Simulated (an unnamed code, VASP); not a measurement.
# Ga3As2N: results and run times by method

The system is a crystal of composition Ga3As2N. A run at the HSE06 level (6 atoms, 6×6×2 k mesh) took 68 s in the unnamed code, on 4 threads of an Arm Neoverse V1.

Cell: 6 atoms, space group P3m1, edges of 3.757, 3.757 and 9.229 Å, angles of 90°, 90° and 120°, 18.80 Å³ per atom. Single points with forces and stress, run with the unnamed code. Settings: no spin polarisation.

| Method | Basis | k mesh | Gap (eV) | Pressure (GPa) | Largest force (eV/Å) | Wall time | Hardware | Notes |
| --- | --- | --- | --- | --- | --- | --- | --- | --- |
| PBE | PAW, 420 eV | 6×6×2 | none | 3.5 | 0.179 | 2.1 s | 4 threads, Arm Neoverse V1 |  |
| r²SCAN | PAW, 500 eV | 12×12×4 | none | 0.0 | 0.002 | 19 s | 4 threads, Arm Neoverse V2 | also bands on a path |
| HSE06 | PAW, 420 eV | 6×6×2 | none | 0.4 | 0.051 | 68 s | 4 threads, Arm Neoverse V1 | also fields on a grid |

No ratio to PBE is drawn for r²SCAN or HSE06, since the runs differ in hardware or settings.

The cell is the same as above. Single points with forces and stress, computed with VASP 6.6.1. Settings: no spin polarisation.

| Method | Basis | k mesh | Gap (eV) | Pressure (GPa) | Largest force (eV/Å) | Hardware | Notes |
| --- | --- | --- | --- | --- | --- | --- | --- |
| PBE | PAW (As, Ga_d, N), 600 eV | 12×12×4 | none | 3.6 | 0.175 | 1 MPI rank, AMD EPYC (Zen 5) |  |
| r²SCAN | PAW (As, Ga_d, N), 520 eV | 12×12×4 | none | 0.2 | 0.062 | 1 MPI rank, Intel Xeon Platinum 8124M (Skylake/Cascade Lake) |  |
| HSE06 | PAW (As, Ga_d, N), 520 eV | 6×6×2 | none | 0.3 | 0.069 | 1 MPI rank, Intel Xeon | PRECFOCK = Fast |

Starting cell: 6 atoms, space group P3m1, edges of 3.803, 3.803 and 9.374 Å, angles of 90°, 90° and 120°, 19.57 Å³ per atom. Relaxation of cell and atoms, computed with the unnamed code. Settings: plane waves to 500 eV with PAW; a 12×12×4 k mesh; no spin polarisation. r²SCAN took 85 s on 4 threads of an Arm Neoverse V2. Result: relaxed volume 18.80 Å³/atom, no gap.

The HSE06 (unnamed code) run was launched with `dft run input.yaml --threads 4 --pin off --max-ram 4608MiB --backend cpu --events-out ev --progress --plain --runs-dir out`.

Times are wall-clock times, each measured once on a host shared with other jobs, which makes it rough. The times of the unnamed code are those of a development build of December 2026. Results belong to these settings; their convergence is not shown here.
